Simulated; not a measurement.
# BaSrSn2O6 at 2 levels of theory: results, times and hardware

The system is a periodic cell of composition BaSrSn2O6. A run at the HSE06+SOC level (40 atoms, 1×1×1 k mesh) took 11 min, on 7 threads of an Arm Neoverse V2.

Cell: 40 atoms, edges of 8.175 Å, angles of 90°, 13.66 Å³ per atom. Single point with forces, populations and analysis of states, computed with an electronic-structure code. Settings: plane waves to 420 eV with PAW; a 1×1×1 k mesh; noncollinear spin. HSE06+SOC took 11 min on 7 threads of an Arm Neoverse V2. Result: gap 3.11 eV, largest force 0.131 eV/Å.

Starting cell: 40 atoms, space group P1, edges of 8.181 Å, angles of 90°, 13.69 Å³ per atom. Relaxation of the atoms and part of the cell, run with an electronic-structure code. Further output: populations. Settings: plane waves to 420 eV with PAW; a 1×1×1 shifted k mesh; no spin polarisation; symmetry off. PBEsol took 71 s on 7 threads of an Arm Neoverse V2. Result: relaxed volume 13.66 Å³/atom, gap 2.76 eV.

The HSE06+SOC run was launched with `dft run in.yaml --threads 7 --pin off --max-ram 13300MiB --runs-dir r --events-out ev --progress --plain`.

Each time is the wall time of a single run on a shared host, where other jobs can slow it. The times of the program are those of a development build of December 2026. With spin, its times can include a search for a lower state. Gaps are read on the k mesh, which can miss the band edges. The 1×1×1 mesh is coarse, and a denser one would cost more. Results belong to these settings; their convergence is not shown here.
